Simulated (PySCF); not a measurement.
# C5H5FO at 2 levels of theory: results, times and hardware

C5H5FO (SMILES Cc1cc(F)co1) has 12 atoms, and is taken here as neutral and with spin multiplicity 1. A run at the PBE0/def2-SVP level (123 basis functions) took 4.1 s in PySCF, on 1 thread of an Arm Neoverse V2. Every run below took under ten seconds.

Neighbour distances: C–F 1.34 Å, C–O 1.35 Å, C–C 1.36 to 1.49 Å, C–H 1.07 to 1.09 Å. Single point, run with PySCF 2.14.0 (with in-house routines). Settings: def2-SVP (123 functions); density fitting; continuum solvent, water. PBE0 took 4.1 s on 1 thread of an Arm Neoverse V2. Result: energy −367.90539 hartree, HOMO–LUMO gap 6.84 eV, dipole 2.11 D.

The geometry is the same as above. NMR calculation, run with PySCF 2.14.0 (with in-house routines). Settings: pcSseg-1 (144 functions); density fitting; continuum solvent, dichloromethane. B97-D took 8.2 s on 1 thread of an Arm Neoverse V2. Result: mean C shielding 71.0 ppm, mean H shielding 27.63 ppm, HOMO–LUMO gap 4.77 eV.

Each time is the wall time of a single run on a host shared with other jobs, which makes it rough. Results belong to these settings; their convergence is not shown here.
